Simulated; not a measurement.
# The cost of calculations on C4H4F6O

C4H4F6O (SMILES FC(F)COC(F)(F)C(F)F) has 15 atoms, and is taken here as neutral and with spin multiplicity 1. A run at the CCSD(T)/def2-TZVPP level (397 basis functions) needed 30 s, on one NVIDIA H100 GPU and 4 threads of an AMD EPYC 7R13 (Zen 3). Every run below took under a minute.

Neighbour distances: C–F 1.34 to 1.35 Å, C–O 1.35 to 1.42 Å, C–C 1.51 to 1.53 Å, C–H 1.09 Å. Single points, run with an electronic-structure code. Hardware for each run: one NVIDIA H100 GPU and 4 threads of an AMD EPYC 7R13 (Zen 3).

| Method | Basis | Energy (hartree) | Correlation energy (hartree) | HOMO–LUMO gap (eV) | Dipole (D) | Wall time | Notes |
| --- | --- | --- | --- | --- | --- | --- | --- |
| LDA | def2-TZVPP (397 functions) | −823.76266 | – | 8.15 | – | 4.8 s |  |
| BLYP-D4 | def2-TZVPP (397 functions) | −829.37703 | – | 8.31 | – | 6.5 s |  |
| B97M-V | def2-TZVPP (397 functions) | −829.24003 | – | 9.24 | – | 8.5 s |  |
| r²SCAN-D4 | def2-TZVPP (397 functions) | −829.11547 | – | 9.13 | 0.73 | 9.5 s | also forces |
| HSE06-D4 | def2-TZVPP (397 functions) | −828.62443 | – | 10.39 | – | 7.5 s |  |
| PBE0-D4 | def2-TZVPP (397 functions) | −828.66017 | – | 11.18 | – | 3.2 s |  |
| r²SCAN0-D4 | def2-TZVPP (397 functions) | −829.00619 | – | 11.79 | – | 6.5 s |  |
| PBE-QIDH | def2-TZVPP (397 functions) | −828.54606 | – | – | – | 8.5 s | 11 frozen orbitals |
| MP2 | def2-QZVPP (747 functions) | −828.26210 | −2.56682 | – | – | 7.0 s | 11 frozen orbitals |
| RPA@PBE | def2-TZVPP (397 functions) | −829.09781 | −3.57798 | – | – | 7.5 s | 11 frozen orbitals |
| CCSD(T) | def2-TZVPP (397 functions) | −828.12565 | −2.46592 | – | – | 30 s | 11 frozen orbitals |

No ratio to LDA/def2-TZVPP is drawn for the higher levels, because of different settings or a GPU on a shared host.

The CCSD(T)/def2-TZVPP run was launched with `dft run in.yaml --threads 4 --pin off --events-out ev --progress --plain --max-ram 66560MiB --backend cuda --devices 0, --max-vram 37GiB`.

Times are wall-clock times, each measured once on a shared host, where other jobs can slow it. Other jobs may have used the GPU too. The times of the program are those of a development build of December 2026. Unless noted, its times include a search for a lower state from other starts. The results hold for the settings shown, and need not be converged.
